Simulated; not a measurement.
# C4H5BBrN: results and run times by method

C4H5BBrN (SMILES NC1=CB(Br)C=C1) has 12 atoms, and is taken here as neutral and with spin multiplicity 1. A run at the CCSD(T)/def2-SVP level (141 basis functions) took 2.1 min, on 2 threads of an Intel Xeon at 2.5 GHz (Skylake/Cascade Lake). Every run below took under five minutes.

Neighbour distances include: B–Br 1.92 Å, C–N 1.34 Å, C–C 1.34 to 1.51 Å, B–C 1.51 to 1.60 Å. Single points, computed with an electronic-structure code. Each run used 2 threads of an Intel Xeon at 2.5 GHz (Skylake/Cascade Lake).

| Method | Basis | Energy (hartree) | Correlation energy (hartree) | Wall time | Notes |
| --- | --- | --- | --- | --- | --- |
| MP2 | def2-TZVPP (304 functions) | −2807.23221 | −1.19872 | 60 s | 15 frozen orbitals |
| CCSD(T) | def2-SVP (141 functions) | −2806.52874 | −1.06828 | 2.1 min | 15 frozen orbitals |

No cost ratio is given, since the runs differ in settings.

Another geometry was used too. Neighbour distances include: B–Br 1.87 Å, C–N 1.35 Å, C–C 1.33 to 1.49 Å, B–C 1.52 to 1.60 Å. Single point, run with an electronic-structure code. Settings: def2-SVP (141 functions); no search from other starts. r²SCAN-D4 took 8.5 s on 2 threads of an Intel Xeon at 2.5 GHz (Skylake/Cascade Lake). Result: energy −2808.57527 hartree, HOMO–LUMO gap 2.07 eV.

The CCSD(T)/def2-SVP run was launched with `dft run input.yaml --threads 2 --pin off --max-ram 5220MiB --events-out events.jsonl --progress --plain --runs-dir runs`.

Times are wall-clock times, each measured once on a shared host, where other jobs can slow it. The program was a development build of December 2026, and later builds may differ in speed. Unless noted, its times include a search for a lower state from other starts. The results hold for the settings shown, and need not be converged.
